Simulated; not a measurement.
# The cost of calculations on Si2NH4Br

Si2NH4Br (SMILES [SiH2]=N[SiH2]Br) has 8 atoms, and is taken here as neutral and with spin multiplicity 1. A run at the CCSD(T)/def2-SVP level (102 basis functions) needed 19 s, on 2 threads of an Intel Xeon at 2.5 GHz (Skylake/Cascade Lake). Every run below took under a minute.

Neighbour distances: Si–Br 2.26 Å, Si–N 1.59 to 1.70 Å, Si–H 1.48 to 1.49 Å. Single points, run with an electronic-structure code. Each run used 2 threads of an Intel Xeon at 2.5 GHz (Skylake/Cascade Lake).
- MP2 (def2-TZVPP, 219 functions; 20 frozen orbitals): 18 s; energy −3207.87356 hartree, correlation energy −0.71521 hartree
- CCSD(T) (def2-SVP, 102 functions; 20 frozen orbitals): 19 s; energy −3207.19713 hartree, correlation energy −0.63660 hartree

No ratio is drawn from the two times, since the runs differ in settings.

Another geometry was used too. Neighbour distances: Si–Br 2.24 Å, Si–N 1.62 to 1.70 Å, Si–H 1.45 to 1.46 Å. Single point, computed with an electronic-structure code. Settings: def2-SVP (102 functions); no search from other starts. r²SCAN-D4 took 6.0 s on 2 threads of an Intel Xeon at 2.5 GHz (Skylake/Cascade Lake). Result: energy −3209.70480 hartree.

The CCSD(T)/def2-SVP run was launched with `dft run input.yaml --threads 2 --pin off --max-ram 4350MiB --events-out events.jsonl --progress --plain --runs-dir runs`.

Each time is the wall time of a single run on a host shared with other jobs, which makes it rough. The times of the program are those of a development build of December 2026. Unless noted, its times include a search for a lower state from other starts. Results belong to these settings; their convergence is not shown here.
